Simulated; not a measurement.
# The cost of calculations on C4H4BClN2

C4H4BClN2 (SMILES Bc1cnc(Cl)cn1) has 12 atoms, and is taken here as neutral and with spin multiplicity 1. A run at the CCSD(T)/def2-SVP level (136 basis functions) needed 16 s, on 2 threads of an Intel Xeon 6975P-C (Granite Rapids).

Neighbour distances include: C–Cl 1.74 Å, C–N 1.32 to 1.36 Å, C–C 1.41 Å, B–C 1.55 Å. Single points, computed with an electronic-structure code. Hardware for each run: 2 threads of an Intel Xeon 6975P-C (Granite Rapids).
- MP2 (def2-TZVPP, 315 functions; 12 frozen orbitals): 9.6 s; energy −748.25719 hartree, correlation energy −1.29373 hartree
- CCSD(T) (def2-SVP, 136 functions; 12 frozen orbitals): 16 s; energy −747.61245 hartree, correlation energy −1.13043 hartree

No cost ratio is given, since the runs differ in settings.

Another geometry was used too. Neighbour distances include: C–Cl 1.71 Å, C–N 1.31 to 1.35 Å, C–C 1.40 Å, B–C 1.55 Å. Single point, computed with an electronic-structure code. Settings: def2-SVP (136 functions); no search from other starts. r²SCAN-D4 took 1.6 s on 2 threads of an Intel Xeon 6975P-C (Granite Rapids). Result: energy −748.79307 hartree, HOMO–LUMO gap 2.84 eV.

The CCSD(T)/def2-SVP run was launched with `dft run input.yaml --threads 2 --pin off --max-ram 5220MiB --events-out events.jsonl --progress --plain --runs-dir runs`.

Times are wall-clock times, each measured once on a shared host, where other jobs can slow it. The program was a development build of December 2026, and later builds may differ in speed. Unless noted, its times include a search for a lower state from other starts. The results hold for the settings shown, and need not be converged.
